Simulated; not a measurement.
# HfNCl at 10 levels of theory: results, times and hardware

HfNCl has 3 atoms, and is taken here with a charge of +1 and with spin multiplicity 4, which need not be its ground state. A run at the CCSDT(Q)/def2-SVP level (64 basis functions) needed 18 s, on one NVIDIA H100 GPU and 2 threads of an AMD EPYC 7R13 (Zen 3). Every run below took under five minutes.

Neighbour distances: Hf–Cl 2.36 Å, Hf–N 2.03 Å. Single points, computed with an electronic-structure code. Settings: def2-SVP (64 functions); unrestricted; core potential.

| Method | Energy (hartree) | Correlation energy (hartree) | Wall time | Hardware | Notes |
| --- | --- | --- | --- | --- | --- |
| LDA | −560.29891 | – | 10 s | 1 thread, AMD EPYC 7R13 (Zen 3) |  |
| PBE | −562.13503 | – | 27 s | 1 thread, AMD EPYC 7R13 (Zen 3) |  |
| r²SCAN | −562.33002 | – | 69 s | 1 thread, AMD EPYC 7R13 (Zen 3) | also forces |
| HF | −560.91812 | – | 6.0 s | 1 thread, AMD EPYC 7R13 (Zen 3) |  |
| B3LYP | −562.39397 | – | 9.0 s | 1 thread, AMD EPYC 7R13 (Zen 3) |  |
| PBE0 | −562.13430 | – | 12 s | 1 thread, AMD EPYC 7R13 (Zen 3) | also forces |
| ωB97M-V | −562.24404 | – | 66 s | 1 thread, AMD EPYC 7R13 (Zen 3) | also forces |
| B2PLYP | −561.99687 | – | 14 s | 1 thread, AMD EPYC 7R13 (Zen 3) | 10 frozen orbitals |
| RPA@PBE | −561.39309 | −0.54039 | 30 s | 1 thread, AMD EPYC 7R13 (Zen 3) | 10 frozen orbitals |
| CCSDT(Q) | −561.24540 | −0.32728 | 18 s | 1 × NVIDIA H100 + 2 threads, AMD EPYC 7R13 (Zen 3) | 10 frozen orbitals |

No ratio to PBE is drawn for the higher levels, because of different hardware or settings or searches for a lower state. The T1 diagnostic reaches 0.057, so coupled cluster is less dependable here than usual.

The CCSDT(Q) run was launched with `dft run in.yaml --threads 2 --pin off --events-out ev --progress --plain --max-ram 16896MiB --backend cuda --devices 0, --max-vram 18GiB`.

Times are wall-clock times, each measured once on a shared host, where other jobs can slow it. Other jobs may have used the GPU too. The program was a development build of December 2026, and later builds may differ in speed. Unless noted, its times include a search for a lower state from other starts. The results hold for the settings shown, and need not be converged.
